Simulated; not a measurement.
What PBE and r²SCAN cost for Bi3Se4

The system is a slab of composition Bi3Se4. A run at the r²SCAN level (7 atoms, 12×12×1 k mesh) needed 51 s, on 4 threads of an Arm Neoverse V2.

Cell: 7 atoms, edges of 4.292, 4.292 and 45.813 Å, angles of 90°, 90° and 120°. Single points with forces, stress, bands on a path, populations and fields on a grid, computed with an electronic-structure code. Settings: a 12×12×1 k mesh; no spin polarisation. Each one ran with 4 threads of an Arm Neoverse V2.

Method      Basis        Gap (eV)  Largest force (eV/Å)  Wall time  Notes
PBE-D3(BJ)  PAW, 420 eV  none      0.003                 79 s       also DOS and Bader charges
r²SCAN      PAW, 500 eV  none      0.213                 51 s

No ratio is drawn from the two times, since the runs differ in settings.

The r²SCAN run was launched with:
    dft run input.yaml --threads 4 --pin off --max-ram 10240MiB --backend cpu --events-out ev --progress --plain --runs-dir out

Each time is the wall time of a single run on a shared host, where other jobs can slow it. The times of the program are those of a development build of December 2026. The results hold for the settings shown, and need not be converged.
